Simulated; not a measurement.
# What PBE and r²SCAN cost for LiZn23S24

The system is a supercell of composition LiZn23S24 with a charge of −1 per cell. A run at the r²SCAN level (48 atoms, 3×2×2 k mesh) finished in 2.5 min, on 4 threads of an AMD EPYC 7B13 (Zen 3). Every run below took under ten minutes.

Starting cell: 48 atoms, edges of 7.645, 11.468 and 12.520 Å, angles of 90°, 90° and 120°, 19.81 Å³ per atom. Relaxation of the atoms, run with an electronic-structure code. Further output: populations, fields on a grid and field gradients. Settings: plane waves to 420 eV with PAW; a 3×2×2 k mesh; no spin polarisation. PBE took 5.5 min on 4 threads of an Arm Neoverse V1. Result: gap 2.12 eV.

Cell: 48 atoms, edges of 7.645, 11.468 and 12.520 Å, angles of 90°, 90° and 120°, 19.81 Å³ per atom. Its atoms' positions may differ from those above. Single point with forces, stress, populations, fields on a grid and field gradients, computed with an electronic-structure code. Settings: plane waves to 500 eV with PAW; a 3×2×2 k mesh; no spin polarisation. r²SCAN took 2.5 min on 4 threads of an AMD EPYC 7B13 (Zen 3). Result: gap 2.67 eV, largest force 0.136 eV/Å.

The r²SCAN run was launched with `dft run input.yaml --threads 4 --pin off --max-ram 8192MiB --backend cpu --events-out ev --progress --plain --runs-dir out`.

Each time is the wall time of a single run on a host shared with other jobs, which makes it rough. The times of the program are those of a development build of December 2026. Gaps lie between the cell's highest filled and lowest empty level on the k mesh. Results belong to these settings; their convergence is not shown here.
